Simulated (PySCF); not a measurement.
Timings for C2N2O2Os: PBE, TPSSh and more

C2N2O2Os has 7 atoms, and is taken here with a charge of +2 and with spin multiplicity 1. A run at the TPSSh level (116 basis functions) took 7.6 s in PySCF, on 2 threads of an Arm Neoverse V2, building on an earlier run. Every run below took under ten seconds.

Neighbour distances: Os–O 1.66 Å, Os–N 2.01 Å, C–N 1.17 to 1.18 Å, C–C 1.36 Å. Single points with forces, run with PySCF 2.14.0. Settings: Os def2-SVP with ECP60, O def2-SVP, C def2-SVP, N def2-SVP (116 functions); density fitting; started from an earlier run. Each one ran with 2 threads of an Arm Neoverse V2.

Method  Energy (hartree)  HOMO–LUMO gap (eV)  Wall time
PBE     −425.37630        0.38                6.0 s
M06-L   −425.66536        0.69                8.1 s
TPSS    −425.73290        0.61                9.2 s
TPSSh   −425.64038        1.55                7.6 s

No ratio to PBE is drawn for M06-L, TPSS or TPSSh, because of a start from an earlier run.

The TPSSh run was launched with:
    OMP_NUM_THREADS=2 python run.py

Each time is the wall time of a single run on a host shared with other jobs, which makes it rough. Results belong to these settings; their convergence is not shown here.
